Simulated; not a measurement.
CH3S at 6 levels of theory: results, times and hardware

CH3S has 5 atoms, and is taken here as neutral and with spin multiplicity 2. A run at the CCSD(T)/def2-TZVPP level (115 basis functions) took 14 s, on 2 threads of an Arm Neoverse V2. Every run below took under a minute.

Neighbour distances: C–S 1.61 Å, S–H 1.37 to 1.43 Å. Single points, computed with an electronic-structure code. Settings: def2-TZVPP (115 functions); unrestricted. Each one ran with 2 threads of an Arm Neoverse V2.

Method     Energy (hartree)  Correlation energy (hartree)  Wall time  Notes
PBE-D4     −437.61349        –                             2.1 s
r²SCAN-D4  −437.78253        –                             5.0 s
B3LYP-D4   −437.85320        –                             2.5 s
PBE0-D4    −437.63909        –                             3.9 s
ωB97M-V    −437.76615        –                             14 s
CCSD(T)    −437.25760        −0.40601                      14 s       6 frozen orbitals

No ratio to PBE-D4 is drawn for the higher levels, because of different settings or searches for a lower state.

The CCSD(T) run was launched with:
    dft run in.yaml --threads 2 --pin off --events-out ev --progress --plain --max-ram 4352MiB

Times are wall-clock times, each measured once on a host shared with other jobs, which makes it rough. The times of the program are those of a development build of December 2026. Unless noted, its times include a search for a lower state from other starts. The results hold for the settings shown, and need not be converged.
